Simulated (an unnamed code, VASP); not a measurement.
# SbS: results and run times by method

The system is a crystal of composition SbS. A run at the r²SCAN level (4 atoms, 11×11×5 k mesh) took 6.3 min in VASP, with 1 MPI rank on an AMD EPYC (Zen 5).

Starting cell: 4 atoms, space group P6_3/mmc, edges of 4.951, 4.951 and 7.073 Å, angles of 90°, 90° and 120°, 37.53 Å³ per atom. Relaxation of cell and atoms, computed with the unnamed code. Settings: plane waves to 420 eV with PAW; a 6×6×4 k mesh; no spin polarisation; PBE. Result: relaxed volume 25.51 Å³/atom, no gap.

Another cell: 4 atoms, space group P6_3/mmc, edges of 3.666, 3.666 and 7.133 Å, angles of 90°, 90° and 60°, 20.75 Å³ per atom. Single point with forces, stress and fields on a grid, run with VASP 6.6.1. Settings: plane waves to 550 eV with PAW (S, Sb); an 11×11×5 k mesh; no spin polarisation. r²SCAN took 6.3 min with 1 MPI rank on an AMD EPYC (Zen 5). Result: no gap, pressure 12.2 GPa.

The time of r²SCAN includes a first step with PBE, which took 83 s.

Each step of the r²SCAN run was launched with `mpirun -np 1 vasp_std > vasp.out`.

Each time is the wall time of a single run on a shared host, where other jobs can slow it. The unnamed code was a development build of December 2026. Results belong to these settings; their convergence is not shown here.
